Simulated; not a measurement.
# Timings for W4Se8: PBE, RPA@PBE and more

W4Se8 has 12 atoms, and is taken here with a charge of −1 and with spin multiplicity 2. A run at the RPA@PBE/def2-SVP level (384 basis functions) needed 9.5 s, on one NVIDIA H100 GPU and 2 threads of an AMD EPYC 7R13 (Zen 3), building on an earlier run. Every run below took under a minute.

Neighbour distances: W–W 2.48 to 3.24 Å, W–Se 2.31 to 2.75 Å, Se–Se 2.41 Å. Single points, run with an electronic-structure code. Settings: unrestricted; no search from other starts; core potential; started from an earlier run. Each one ran with one NVIDIA H100 GPU and 2 threads of an AMD EPYC 7R13 (Zen 3).
- PBE-D4 (def2-SVP, 384 functions): 7.5 s; energy −19476.54209 hartree
- r²SCAN-D4 (def2-TZVP, 544 functions; density fitting): 12 s; energy −19481.65618 hartree
- PBE0-D4 (def2-SVP, 384 functions): 13 s; energy −19476.86275 hartree
- MP2 (def2-SVP, 384 functions; 72 frozen orbitals): 14 s; energy −19465.65224 hartree, correlation energy −3.31330 hartree
- RPA@PBE (def2-SVP, 384 functions; 72 frozen orbitals): 9.5 s; energy −19466.69246 hartree, correlation energy −4.64825 hartree

No ratio to PBE-D4/def2-SVP is drawn for the higher levels, because of different settings or a start from an earlier run. ⟨S²⟩ of the unrestricted determinant reaches 4.80, against 0.75 for a pure spin state.

The RPA@PBE/def2-SVP run was launched with `dft run in.yaml --threads 2 --pin off --events-out ev --progress --plain --max-ram 32768MiB --backend cuda --devices 0, --max-vram 18GiB`.

Each time is the wall time of a single run on a shared host, where other jobs can slow it. Other jobs may have used the GPU too. The program was a development build of December 2026, and later builds may differ in speed. Results belong to these settings; their convergence is not shown here.
